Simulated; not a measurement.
# The cost of calculations on C5H3FN2Se

C5H3FN2Se (SMILES N#Cc1cc(F)c(N)[se]1) has 12 atoms, and is taken here as neutral and with spin multiplicity 1. A run at the CCSD(T)/def2-SVP level (159 basis functions) needed 85 s, on 4 threads of an Arm Neoverse V1. Every run below took under five minutes.

Neighbour distances include: C–Se 1.89 to 1.91 Å, C–F 1.35 Å, C–N 1.18 to 1.37 Å, C–C 1.39 to 1.41 Å. Single points, computed with an electronic-structure code. Each run used 4 threads of an Arm Neoverse V1.

| Method | Basis | Energy (hartree) | Correlation energy (hartree) | Wall time | Notes |
| --- | --- | --- | --- | --- | --- |
| MP2 | def2-TZVPP (338 functions) | −2801.05564 | −1.69187 | 17 s | 17 frozen orbitals |
| CCSD(T) | def2-SVP (159 functions) | −2800.05846 | −1.45987 | 85 s | 17 frozen orbitals |

No ratio is drawn from the two times, since the runs differ in settings.

Another geometry was used too. Neighbour distances include: C–Se 1.87 to 1.90 Å, C–F 1.35 Å, C–N 1.15 to 1.37 Å, C–C 1.37 to 1.40 Å. Single point, computed with an electronic-structure code. Settings: def2-SVP (159 functions); no search from other starts. r²SCAN-D4 took 2.5 s on 4 threads of an Arm Neoverse V1. Result: energy −2802.38810 hartree.

The CCSD(T)/def2-SVP run was launched with `dft run input.yaml --threads 4 --pin off --max-ram 7830MiB --events-out events.jsonl --progress --plain --runs-dir runs`.

Each time is the wall time of a single run on a shared host, where other jobs can slow it. The program was a development build of December 2026, and later builds may differ in speed. Unless noted, its times include a search for a lower state from other starts. The results hold for the settings shown, and need not be converged.
